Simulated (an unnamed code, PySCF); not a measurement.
# C2H10OS2Si2: results and run times by method

C2H10OS2Si2 (SMILES CO[SiH2]S[SiH2]SC) has 17 atoms, and is taken here as neutral and with spin multiplicity 1. A run at the CCSD(T)/def2-SVP level (164 basis functions) took 53 s in the unnamed code, on 4 threads of an Arm Neoverse V1.

Neighbour distances include: Si–S 2.13 to 2.17 Å, C–S 1.83 Å, Si–O 1.66 Å, C–O 1.41 Å. Single points, run with the unnamed code. Each run used 4 threads of an Arm Neoverse V1.
- MP2 (def2-TZVPP, 401 functions; 23 frozen orbitals): 17 s; energy −1530.76770 hartree, correlation energy −1.18725 hartree
- CCSD(T) (def2-SVP, 164 functions; 23 frozen orbitals): 53 s; energy −1529.95443 hartree, correlation energy −1.04586 hartree

No cost ratio is given, since the runs differ in settings.

Another geometry was used too. Neighbour distances include: Si–S 2.14 to 2.15 Å, Si–O 1.61 Å, C–S 1.82 Å, C–O 1.40 Å. NMR calculation, run with PySCF 2.14.0 (with in-house routines). Settings: pcSseg-1 (197 functions); density fitting; PBE0. Result: mean C shielding 153.3 ppm, mean H shielding 27.78 ppm, HOMO–LUMO gap 6.63 eV.

Another geometry was used too. Neighbour distances include: Si–S 2.13 to 2.16 Å, C–S 1.82 Å, Si–O 1.61 Å, C–O 1.40 Å. Single point, run with the unnamed code. Settings: def2-SVP (164 functions); no search from other starts. r²SCAN-D4 took 2.9 s on 4 threads of an Arm Neoverse V1. Result: energy −1532.18236 hartree.

The CCSD(T)/def2-SVP run was launched with `dft run input.yaml --threads 4 --pin off --max-ram 7830MiB --events-out events.jsonl --progress --plain --runs-dir runs`.

Each time is the wall time of a single run on a host shared with other jobs, which makes it rough. The unnamed code was a development build of December 2026, and later builds may differ in speed. Unless noted, its times include a search for a lower state from other starts. Results belong to these settings; their convergence is not shown here.
